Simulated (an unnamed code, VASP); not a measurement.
# What PBEsol and HSE06 cost for Mg9S9

The system is a supercell of composition Mg9S9. A run at the HSE06 level (18 atoms, 6×6×1 k mesh) took 78 s in the unnamed code, on 4 threads of an Intel Xeon Platinum 8488C (Sapphire Rapids).

Cell: 18 atoms, edges of 3.996, 3.996 and 29.366 Å, angles of 90°, 90° and 120°, 22.56 Å³ per atom. Single points with fields on a grid, run with the unnamed code. Settings: plane waves to 420 eV with PAW (an earlier set); no spin polarisation. Hardware for each run: 4 threads of an Intel Xeon Platinum 8488C (Sapphire Rapids).

| Method | k mesh | Gap (eV) | Wall time | Notes |
| --- | --- | --- | --- | --- |
| PBEsol-D3(BJ) | 9×9×1 | 3.32 | 8.4 s | also forces |
| HSE06 | 6×6×1 | 4.56 | 78 s |  |

No cost ratio is given, since the runs differ in settings.

Another structure of this composition: 18 atoms, edges of 3.994, 3.994 and 29.352 Å, angles of 90°, 90° and 120°, 22.53 Å³ per atom. Single point with forces and stress, computed with VASP 6.6.1. Settings: plane waves to 580 eV with PAW (Mg, S); a 9×9×2 k mesh; no spin polarisation; r²SCAN+rVV10. Result: gap 4.10 eV, pressure −0.3 GPa.

The HSE06 run was launched with `dft run input.yaml --threads 4 --pin off --max-ram 10240MiB --backend cpu --events-out ev --progress --plain --runs-dir out`.

Times are wall-clock times, each measured once on a shared host, where other jobs can slow it. The unnamed code was a development build of December 2026, and later builds may differ in speed. Gaps lie between the cell's highest filled and lowest empty level on the k mesh. The results hold for the settings shown, and need not be converged.
